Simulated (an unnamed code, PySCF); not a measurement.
# C4H5FSi at 14 levels of theory: results, times and hardware

C4H5FSi (SMILES C=C=C1[SiH2]C1F) has 11 atoms, and is taken here as neutral and with spin multiplicity 1. A run at the CCSD(T)/def2-TZVPP level (267 basis functions) needed 57 s in the unnamed code, on 4 threads of an AMD EPYC 9R45 (Zen 5).

Neighbour distances include: Si–C 1.83 to 1.88 Å, C–F 1.37 Å, C–C 1.29 to 1.50 Å, Si–H 1.48 Å. Single points, computed with the unnamed code. Hardware for each run: 4 threads of an AMD EPYC 9R45 (Zen 5).

| Method | Basis | Energy (hartree) | Correlation energy (hartree) | HOMO–LUMO gap (eV) | Dipole (D) | Wall time | Notes |
| --- | --- | --- | --- | --- | --- | --- | --- |
| BLYP-D4 | def2-TZVPP (267 functions) | −544.70302 | – | 4.15 | – | 0.95 s |  |
| revPBE-D4 | def2-TZVPP (267 functions) | −544.64974 | – | 4.14 | – | 0.85 s |  |
| B97M-V | def2-TZVPP (267 functions) | −544.65291 | – | 4.59 | – | 3.0 s |  |
| r²SCAN-D4 | def2-TZVPP (267 functions) | −544.59632 | – | 4.52 | 1.54 | 1.8 s | also forces |
| CAM-B3LYP-D4 | def2-TZVPP (267 functions) | −544.65279 | – | 8.56 | – | 1.6 s |  |
| HSE06-D4 | def2-TZVPP (267 functions) | −544.33334 | – | 5.38 | – | 1.4 s |  |
| PBE0-D4 | def2-TZVPP (267 functions) | −544.35304 | – | 6.15 | – | 1.3 s |  |
| B2PLYP | def2-TZVPP (267 functions) | −544.43775 | – | – | – | 2.4 s | 10 frozen orbitals |
| MP2 | def2-QZVPP (505 functions) | −543.81345 | −1.06400 | – | – | 9.0 s | 10 frozen orbitals |
| RPA@PBE | def2-TZVPP (267 functions) | −544.26433 | −1.60598 | – | – | 2.1 s | 10 frozen orbitals |
| CCSD(T) | def2-TZVPP (267 functions) | −543.80475 | −1.07500 | – | – | 57 s | 10 frozen orbitals |

At the same numerical settings on the same kind of machine, B2PLYP/def2-TZVPP took about 0.79 times as long as B97M-V/def2-TZVPP, RPA@PBE/def2-TZVPP about 0.71 times and CCSD(T)/def2-TZVPP about 19 times. A ratio under one can come from fewer iterations or a quieter host. No ratio to B97M-V/def2-TZVPP is drawn for MP2/def2-QZVPP, since the runs differ in settings.

Neighbour distances include: Si–C 1.83 to 1.88 Å, C–F 1.37 Å, C–C 1.29 to 1.50 Å, Si–H 1.48 Å. Single points with forces, computed with PySCF 2.14.0. Hardware for each run: 1 thread of an Intel Xeon at 2.7 GHz.

| Method | Basis | Energy (hartree) | HOMO–LUMO gap (eV) | Dipole (D) |
| --- | --- | --- | --- | --- |
| BP86 | pcseg-1 (113 functions) | −544.61031 | 4.22 | 1.49 |
| HF | def2-SVP (113 functions) | −542.32775 | 12.50 | 2.07 |
| PBE0 | def2-SVP (113 functions) | −543.95149 | 6.24 | 1.55 |

The CCSD(T)/def2-TZVPP run was launched with `dft run in.yaml --threads 4 --pin off --events-out ev --progress --plain --max-ram 10444MiB`.

Each time is the wall time of a single run on a shared host, where other jobs can slow it. The unnamed code was a development build of December 2026, and later builds may differ in speed. Unless noted, its times include a search for a lower state from other starts. The results hold for the settings shown, and need not be converged.
